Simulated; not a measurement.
The cost of calculations on C4H3Br2N

C4H3Br2N (SMILES Brc1cc[nH]c1Br) has 10 atoms, and is taken here as neutral and with spin multiplicity 1. A run at the CCSD(T)/def2-SVP level (149 basis functions) needed 2.2 min, on 2 threads of an Intel Xeon at 2.5 GHz (Skylake/Cascade Lake). Every run below took under five minutes.

Neighbour distances include: C–Br 1.87 to 1.88 Å, C–N 1.37 Å, C–C 1.38 to 1.43 Å, N–H 1.01 Å. Single points, run with an electronic-structure code. Each run used 2 threads of an Intel Xeon at 2.5 GHz (Skylake/Cascade Lake).

Method   Basis                       Energy (hartree)  Correlation energy (hartree)  Wall time  Notes
MP2      def2-TZVPP (293 functions)  −5353.93545       −1.39112                      44 s       23 frozen orbitals
CCSD(T)  def2-SVP (149 functions)    −5352.89315       −1.21082                      2.2 min    23 frozen orbitals

No cost ratio is given, since the runs differ in settings.

Another geometry was used too. Neighbour distances include: C–Br 1.87 to 1.88 Å, C–N 1.36 Å, C–C 1.37 to 1.41 Å, N–H 1.01 Å. Single point, computed with an electronic-structure code. Settings: def2-SVP (149 functions); no search from other starts. r²SCAN-D4 took 6.9 s on 2 threads of an Intel Xeon at 2.5 GHz (Skylake/Cascade Lake). Result: energy −5356.37082 hartree, HOMO–LUMO gap 4.50 eV.

The CCSD(T)/def2-SVP run was launched with:
    dft run input.yaml --threads 2 --pin off --max-ram 5220MiB --events-out events.jsonl --progress --plain --runs-dir runs

Times are wall-clock times, each measured once on a host shared with other jobs, which makes it rough. The times of the program are those of a development build of December 2026. Unless noted, its times include a search for a lower state from other starts. Results belong to these settings; their convergence is not shown here.
